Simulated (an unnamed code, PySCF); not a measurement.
# What r²SCAN cost for C6H5B2F

C6H5B2F (SMILES C#CC1=CBC=C(F)B1) has 14 atoms, and is taken here as neutral and with spin multiplicity 1.

Neighbour distances include: C–F 1.36 Å, C–C 1.20 to 1.41 Å, B–C 1.55 to 1.56 Å, C–H 1.05 to 1.09 Å. Single points, computed with the unnamed code. Each run used 4 threads of an Arm Neoverse V1.
- r²SCAN-D4 (def2-SVP, 151 functions; no search from other starts): 2.3 s; energy −380.56790 hartree
- HF (STO-3G, 50 functions): 0.22 s; energy −373.99655 hartree

No ratio is drawn from the two times, since the runs differ in settings.

Neighbour distances include: C–F 1.36 Å, C–C 1.20 to 1.41 Å, B–C 1.55 to 1.56 Å, C–H 1.05 to 1.09 Å. NMR calculation with field gradients, a triplet excitation and fields on a grid, run with PySCF 2.14.0 (with in-house routines). Settings: pcSseg-1 (178 functions); density fitting; PBE0. Result: mean C shielding 42.8 ppm, mean H shielding 25.47 ppm, HOMO–LUMO gap 3.34 eV.

The r²SCAN-D4/def2-SVP run was launched with `dft run input.yaml --threads 4 --pin off --max-ram 7830MiB --events-out events.jsonl --progress --plain --runs-dir runs`.

Times are wall-clock times, each measured once on a shared host, where other jobs can slow it. The unnamed code was a development build of December 2026, and later builds may differ in speed. Unless noted, its times include a search for a lower state from other starts. Results belong to these settings; their convergence is not shown here.
